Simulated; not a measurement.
# What HF and r²SCAN cost for C3H3LiMg

C3H3LiMg has 8 atoms, and is taken here as neutral and with spin multiplicity 1. A run at the r²SCAN-D4/def2-SVP level (84 basis functions) took 1.4 s, on 2 threads of an Arm Neoverse V1.

Neighbour distances include: Mg–C 2.03 to 2.44 Å, C–C 1.25 to 1.43 Å, Li–C 2.00 to 2.45 Å, Mg–H 1.65 Å. Single points, run with an electronic-structure code. Each run used 2 threads of an Arm Neoverse V1.

| Method | Basis | Energy (hartree) | Wall time | Notes |
| --- | --- | --- | --- | --- |
| r²SCAN-D4 | def2-SVP (84 functions) | −323.37496 | 1.4 s | no search from other starts |
| HF | STO-3G (32 functions) | −318.29963 | 0.12 s |  |

No ratio is drawn from the two times, since the runs differ in settings.

The r²SCAN-D4/def2-SVP run was launched with `dft run input.yaml --threads 2 --pin off --max-ram 4350MiB --events-out events.jsonl --progress --plain --runs-dir runs`.

Times are wall-clock times, each measured once on a host shared with other jobs, which makes it rough. The program was a development build of December 2026, and later builds may differ in speed. Unless noted, its times include a search for a lower state from other starts. Results belong to these settings; their convergence is not shown here.
